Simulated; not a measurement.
SrO: results and run times by method

The system is a crystal of composition SrO. A run at the HSE06 level (4 atoms, 4×4×6 k mesh) took 23 s, on 2 threads of an Arm Neoverse V1. Every run below took under a minute.

Cell: 4 atoms, space group P4/nmm, edges of 4.486, 4.486 and 3.597 Å, angles of 90°, 18.10 Å³ per atom. Single points with forces, stress, populations and fields on a grid, computed with an electronic-structure code. Settings: no spin polarisation. Each one ran with 2 threads of an Arm Neoverse V1.

Method  Basis        k mesh  Gap (eV)  Pressure (GPa)  Largest force (eV/Å)  Wall time  Notes
PBE     PAW, 420 eV  8×8×10  2.53      0.0             0.001                 27 s       also bands on a path, DOS and Bader charges
r²SCAN  PAW, 500 eV  8×8×10  3.13      −1.8            0.032                 13 s
HSE06   PAW, 420 eV  4×4×6   3.87      −2.0            0.117                 23 s

No ratio to PBE is drawn for r²SCAN or HSE06, since the runs differ in settings.

The HSE06 run was launched with:
    dft run input.yaml --threads 2 --pin off --max-ram 2662MiB --backend cpu --events-out ev --progress --plain --runs-dir out

Times are wall-clock times, each measured once on a host shared with other jobs, which makes it rough. The times of the program are those of a development build of December 2026. Gaps are read on the k mesh, which can miss the band edges. The results hold for the settings shown, and need not be converged.
